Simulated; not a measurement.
# How long does r²SCAN take for CH4BrSiZn?

CH4BrSiZn has 8 atoms, and is taken here with a charge of +1 and with spin multiplicity 1. A run at the r²SCAN-D4/def2-SVP level (115 basis functions) needed 3.3 s, on 2 threads of an Arm Neoverse V2. Every run below took under ten seconds.

Neighbour distances include: Zn–Br 2.99 Å, Si–Br 2.25 Å, Zn–C 2.17 Å, Si–C 1.83 Å. Single points, run with an electronic-structure code. Each one ran with 2 threads of an Arm Neoverse V2.
- r²SCAN-D4 (def2-SVP, 115 functions; no search from other starts): 3.3 s; energy −4682.51561 hartree, HOMO–LUMO gap 2.78 eV
- HF (STO-3G, 54 functions): 2.5 s; energy −4627.00525 hartree

No cost ratio is given, since the runs differ in settings.

The r²SCAN-D4/def2-SVP run was launched with `dft run input.yaml --threads 2 --pin off --max-ram 4350MiB --events-out events.jsonl --progress --plain --runs-dir runs`.

Each time is the wall time of a single run on a shared host, where other jobs can slow it. The program was a development build of December 2026, and later builds may differ in speed. Unless noted, its times include a search for a lower state from other starts. The results hold for the settings shown, and need not be converged.
